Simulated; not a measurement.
# What PBE and PBE0 cost for TiO2

TiO2 has 3 atoms, and is taken here with a charge of +1 and with spin multiplicity 4, which need not be its ground state. A run at the PBE0/def2-SVP level (59 basis functions) needed 20 s, on 1 thread of an AMD EPYC 7R13 (Zen 3). Every run below took under a minute.

Neighbour distances: Ti–O 1.78 to 1.90 Å. Single points, computed with an electronic-structure code. Settings: def2-SVP (59 functions); unrestricted. Hardware for each run: 1 thread of an AMD EPYC 7R13 (Zen 3).

| Method | Energy (hartree) | Wall time |
| --- | --- | --- |
| PBE | −998.89804 | 41 s |
| HF | −997.57557 | 15 s |
| PBE0 | −998.88944 | 20 s |

No ratio to PBE is drawn for PBE0, because of searches for a lower state.

The PBE0 run was launched with `dft run in.yaml --threads 1 --pin off --events-out ev --progress --plain --max-ram 4096MiB --backend cpu`.

Each time is the wall time of a single run on a shared host, where other jobs can slow it. The program was a development build of December 2026, and later builds may differ in speed. Unless noted, its times include a search for a lower state from other starts. Results belong to these settings; their convergence is not shown here.
